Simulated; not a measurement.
Timings for BaMn2As2: PBEsol and HSE06

The system is a crystal of composition BaMn2As2. A run at the HSE06 level (5 atoms, 8×8×8 k mesh) finished in 77 min, on 4 threads of an Intel Xeon at 2.5 GHz (Skylake/Cascade Lake).

Cell: 5 atoms, space group I4/mmm, edges of 7.351 Å, angles of 147.1°, 147.1° and 47.3°, 23.40 Å³ per atom. Single points with forces, stress, bands on a path and populations, run with an electronic-structure code. Settings: plane waves to 420 eV with PAW; spin-polarised.

Method  k mesh    Gap (eV)  Pressure (GPa)  Largest force (eV/Å)  Wall time  Hardware
PBEsol  12×12×12  0.17      −5.0            0.000                 1.7 min    4 threads, Intel Xeon Platinum 8259CL (Cascade Lake)
HSE06   8×8×8     1.03      3.4             1.154                 77 min     4 threads, Intel Xeon at 2.5 GHz (Skylake/Cascade Lake)

No cost ratio is given, since the runs differ in hardware and settings.

The HSE06 run was launched with:
    dft run input.yaml --threads 4 --pin off --max-ram 10240MiB --backend cpu --events-out ev --progress --plain --runs-dir out

Each time is the wall time of a single run on a shared host, where other jobs can slow it. The program was a development build of December 2026, and later builds may differ in speed. With spin, its times can include a search for a lower state. Gaps are read on the k mesh, which can miss the band edges. Some runs may not have reached the lowest state. Results belong to these settings; their convergence is not shown here.
